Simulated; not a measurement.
# CH5F2N2: results and run times by method

CH5F2N2 (SMILES N=C(F)F.[NH4+]) has 10 atoms, and is taken here with a charge of +1 and with spin multiplicity 1. A run at the r²SCAN-D4/def2-SVP level (95 basis functions) finished in 1.4 s, on 2 threads of an Arm Neoverse V1.

Neighbour distances: C–F 1.30 Å, C–N 1.25 Å, N–H 1.01 to 1.09 Å. No bond of normal length joins CHF2N and NH4, which come within 1.59 Å. Single points, computed with an electronic-structure code. Each run used 2 threads of an Arm Neoverse V1.
- r²SCAN-D4 (def2-SVP, 95 functions; no search from other starts): 1.4 s; energy −349.62831 hartree
- HF (STO-3G, 30 functions): 0.10 s; energy −343.68062 hartree

No cost ratio is given, since the runs differ in settings.

The r²SCAN-D4/def2-SVP run was launched with `dft run input.yaml --threads 2 --pin off --max-ram 4350MiB --events-out events.jsonl --progress --plain --runs-dir runs`.

Each time is the wall time of a single run on a shared host, where other jobs can slow it. The times of the program are those of a development build of December 2026. Unless noted, its times include a search for a lower state from other starts. The results hold for the settings shown, and need not be converged.
